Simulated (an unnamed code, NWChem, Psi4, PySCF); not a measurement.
How long does CCSD(T) take for C3H3NO?

C3H3NO has 8 atoms, and is taken here with a charge of +1 and with spin multiplicity 2. A run at the CCSD(T)/def2-SVP level (85 basis functions) took 1.7 min in the unnamed code, on 1 thread of an Arm Neoverse V1.

Neighbour distances: C–O 1.34 to 1.36 Å, C–N 1.29 to 1.38 Å, C–C 1.35 Å, C–H 1.08 Å. Single points, computed with the unnamed code. Settings: def2-SVP (85 functions); unrestricted. Hardware for each run: 1 thread of an Arm Neoverse V1.

Method   Energy (hartree)  Correlation energy (hartree)  Wall time  Notes
BLYP     −245.46554        –                             11 s
PBE      −245.24976        –                             11 s
r²SCAN   −245.39578        –                             23 s
HF       −244.13252        –                             4.2 s
HSE06    −245.24297        –                             15 s
PBE0     −245.25493        –                             15 s
ωB97M-V  −245.44623        –                             2.3 min
B2PLYP   −245.28877        –                             14 s       5 frozen orbitals
MP2      −244.80905        −0.67653                      5.7 s      5 frozen orbitals
RPA@PBE  −245.15617        −1.07070                      27 s       5 frozen orbitals
CCSD(T)  −244.86925        −0.73672                      1.7 min    5 frozen orbitals

No ratio to PBE is drawn for the higher levels, because of different settings or searches for a lower state. MP2 gives 92 % of the correlation energy of CCSD(T).

The geometry is the same as above. Single points, computed with Psi4 1.11. Settings: def2-SVP (85 functions); unrestricted.

Method  Energy (hartree)  Correlation energy (hartree)  Notes
PBE     −245.24976        –                             also forces
r²SCAN  −245.39579        –                             also forces
HF      −244.13252        –                             also forces
B3LYP   −245.52941        –                             also forces
B2PLYP  −245.28874        –                             5 frozen orbitals; density fitting for correlation
MP2     −244.80905        −0.67653                      5 frozen orbitals
MP3     −244.82982        −0.69729                      5 frozen orbitals
CCSD    −244.84138        −0.70886                      5 frozen orbitals

MP2 gives 95 % of the correlation energy of CCSD.

The geometry is the same as above. Single points, computed with PySCF 2.14.0. Settings: def2-SVP (85 functions); unrestricted. Each run used 1 thread of an Arm Neoverse V2.

Method   Energy (hartree)  Correlation energy (hartree)  Notes
PBE      −245.24976        –
r²SCAN   −245.39578        –
PBE0     −245.25493        –
B2PLYP   −245.28877        –                             5 frozen orbitals
CCSD(T)  −244.86925        −0.73672                      5 frozen orbitals

The geometry is the same as above. Single points, run with NWChem 7.3.0. Settings: def2-SVP (85 functions); unrestricted.

Method  Energy (hartree)  Correlation energy (hartree)  Notes
SVWN5   −243.50227        –
r²SCAN  −245.39579        –
HF      −244.13252        –
ωB97X   −245.46502        –
B2PLYP  −245.28877        –                             5 frozen orbitals
MP2     −244.80905        −0.67653                      5 frozen orbitals
MP3     −244.82982        −0.69729                      5 frozen orbitals
CCSD    −244.84138        −0.70886                      5 frozen orbitals

On like hardware and at like settings, r²SCAN took about as long as SVWN5. No ratio to SVWN5 is drawn for the other higher levels, since the runs differ in hardware or settings. MP2 gives 95 % of the correlation energy of CCSD.

The CCSD(T) (unnamed code) run was launched with:
    dft run in.yaml --threads 1 --pin off --max-ram 3480MiB --events-out events.jsonl --progress --plain --runs-dir runs

Times are wall-clock times, each measured once on a host shared with other jobs, which makes it rough. The times of the unnamed code are those of a development build of December 2026. Unless noted, its times include a search for a lower state from other starts. The results hold for the settings shown, and need not be converged.
